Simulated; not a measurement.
# What PBE and r²SCAN cost for NiS2

The system is a crystal of composition NiS2. A relaxation of cell and atoms at the r²SCAN level (6 atoms, 10×8×8 k mesh) took 6.3 min, on 4 threads of an Arm Neoverse N1. Every run below took under ten minutes.

Starting cell: 6 atoms, space group P2_1/c, edges of 4.376, 5.238 and 5.517 Å, angles of 90°, 115.9° and 90°, 18.97 Å³ per atom. Relaxations of cell and atoms, run with an electronic-structure code. Settings: a 10×8×8 k mesh; no spin polarisation.

| Method | Basis | Relaxed volume (Å³/atom) | Gap (eV) | Wall time | Hardware |
| --- | --- | --- | --- | --- | --- |
| PBE | PAW, 420 eV | 19.71 | 0.51 | 9.8 min | 1 thread, Intel Xeon at 2.5 GHz (Skylake/Cascade Lake) |
| r²SCAN | PAW, 500 eV | 17.49 | 0.38 | 6.3 min | 4 threads, Arm Neoverse N1 |

No ratio is drawn from the two times, since the runs differ in hardware and settings.

The r²SCAN run was launched with `dft run input.yaml --threads 4 --pin off --max-ram 8192MiB --backend cpu --events-out ev --progress --plain --runs-dir out`.

Each time is the wall time of a single run on a shared host, where other jobs can slow it. The program was a development build of December 2026, and later builds may differ in speed. Gaps are read on the k mesh, which can miss the band edges. The results hold for the settings shown, and need not be converged.
